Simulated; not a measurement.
# CH3NSi at 4 levels of theory: results, times and hardware

CH3NSi (SMILES [CH2]N=[SiH-]) has 6 atoms, and is taken here with a charge of −1 and with spin multiplicity 2. A run at the CCSD(T)/def2-SVPD level (88 basis functions) needed 9.0 s, on 2 threads of an Arm Neoverse V2. Every run below took under ten seconds.

Neighbour distances: Si–N 1.80 Å, C–N 1.30 Å, Si–H 1.57 Å, C–H 1.12 to 1.13 Å. Single points, run with an electronic-structure code. Settings: unrestricted. Each one ran with 2 threads of an Arm Neoverse V2.

| Method | Basis | Energy (hartree) | Correlation energy (hartree) | Wall time | Notes |
| --- | --- | --- | --- | --- | --- |
| PBE0 | def2-TZVPD (144 functions) | −383.91756 | – | 3.6 s | also forces |
| MP2 | def2-TZVPPD (173 functions) | −383.44309 | −0.46294 | 2.9 s | 7 frozen orbitals |
| CCSD(T) | def2-SVPD (88 functions) | −383.23089 | −0.45839 | 9.0 s | 7 frozen orbitals |

No ratio to PBE0/def2-TZVPD is drawn for MP2/def2-TZVPPD or CCSD(T)/def2-SVPD, since the runs differ in settings. The highest filled level lies above zero in at least one run, where the extra charge is then held only by the finite basis. ⟨S²⟩ of the unrestricted determinant reaches 0.99, against 0.75 for a pure spin state.

Another geometry was used too. Neighbour distances: Si–N 1.69 Å, C–N 1.30 Å, Si–H 1.56 Å, C–H 1.09 to 1.11 Å. Single point, run with an electronic-structure code. Settings: def2-SVPD (88 functions); unrestricted; no search from other starts. r²SCAN-D4 took 2.4 s on 2 threads of an Arm Neoverse V2. Result: energy −383.86752 hartree.

The highest filled level lies above zero in at least one run, where the extra charge is then held only by the finite basis.

The CCSD(T)/def2-SVPD run was launched with `dft run input.yaml --threads 2 --pin off --max-ram 4350MiB --events-out events.jsonl --progress --plain --runs-dir runs`.

Each time is the wall time of a single run on a shared host, where other jobs can slow it. The program was a development build of December 2026, and later builds may differ in speed. Unless noted, its times include a search for a lower state from other starts. Results belong to these settings; their convergence is not shown here.
